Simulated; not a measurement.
# The cost of calculations on C40H34S8

C40H34S8 (SMILES Cc1csc(-c2sc(-c3sc(-c4sc(-c5sc(-c6sc(-c7sc(-c8sccc8C)cc7C)cc6C)cc5C)cc4C)cc3C)cc2C)c1) has 82 atoms, and is taken here as neutral and with spin multiplicity 1. A run at the PBE0-D4/def2-SVP level (874 basis functions) finished in 9.1 s, on one NVIDIA H100 GPU and 4 threads of an AMD EPYC 7R13 (Zen 3), building on an earlier run.

Neighbour distances: C–S 1.73 to 1.76 Å, C–C 1.38 to 1.50 Å, C–H 1.10 to 1.11 Å. Single points, computed with an electronic-structure code. Settings: def2-SVP (874 functions); no search from other starts; density fitting; started from an earlier run. Hardware for each run: one NVIDIA H100 GPU and 4 threads of an AMD EPYC 7R13 (Zen 3).
- PBE-D4: 4.3 s; energy −4725.02652 hartree, HOMO–LUMO gap 1.40 eV
- r²SCAN-D4: 5.5 s; energy −4727.15255 hartree, HOMO–LUMO gap 1.49 eV
- PBE0-D4 (also forces): 9.1 s; energy −4725.40480 hartree, HOMO–LUMO gap 2.57 eV, dipole 1.78 D

No ratio to PBE-D4 is drawn for r²SCAN-D4 or PBE0-D4, because of different settings or a start from an earlier run.

The PBE0-D4 run was launched with `dft run in.yaml --threads 4 --pin off --events-out ev --progress --plain --max-ram 46080MiB --backend cuda --devices 0, --max-vram 37GiB`.

Each time is the wall time of a single run on a shared host, where other jobs can slow it. Other jobs may have used the GPU too. The times of the program are those of a development build of December 2026. Results belong to these settings; their convergence is not shown here.
